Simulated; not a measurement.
# How long does r²SCAN take for Cd3P2?

The system is a periodic cell of composition Cd3P2. A run at the r²SCAN level (40 atoms, 4×4×4 k mesh) finished in 21 min, on 8 threads of an Intel Xeon at 2.5 GHz (Skylake/Cascade Lake).

Cell: 40 atoms, space group P4_2/nmc, edges of 8.703, 8.703 and 12.212 Å, angles of 90°, 23.13 Å³ per atom. Single points with forces, stress, bands on a path, DOS, populations and fields on a grid, computed with an electronic-structure code. Settings: a 4×4×4 k mesh; no spin polarisation. Each one ran with 8 threads of an Intel Xeon at 2.5 GHz (Skylake/Cascade Lake).

| Method | Basis | Gap (eV) | Pressure (GPa) | Largest force (eV/Å) | Wall time |
| --- | --- | --- | --- | --- | --- |
| PBEsol | PAW, 420 eV | none | 0.0 | 0.002 | 13 min |
| r²SCAN | PAW, 500 eV | 0.44 | 1.9 | 0.052 | 21 min |

No ratio is drawn from the two times, since the runs differ in settings.

The r²SCAN run was launched with `dft run input.yaml --threads 8 --pin off --max-ram 22528MiB --backend cpu --events-out ev --progress --plain --runs-dir out`.

Each time is the wall time of a single run on a host shared with other jobs, which makes it rough. The program was a development build of December 2026, and later builds may differ in speed. Gaps are read on the k mesh, which can miss the band edges. The results hold for the settings shown, and need not be converged.
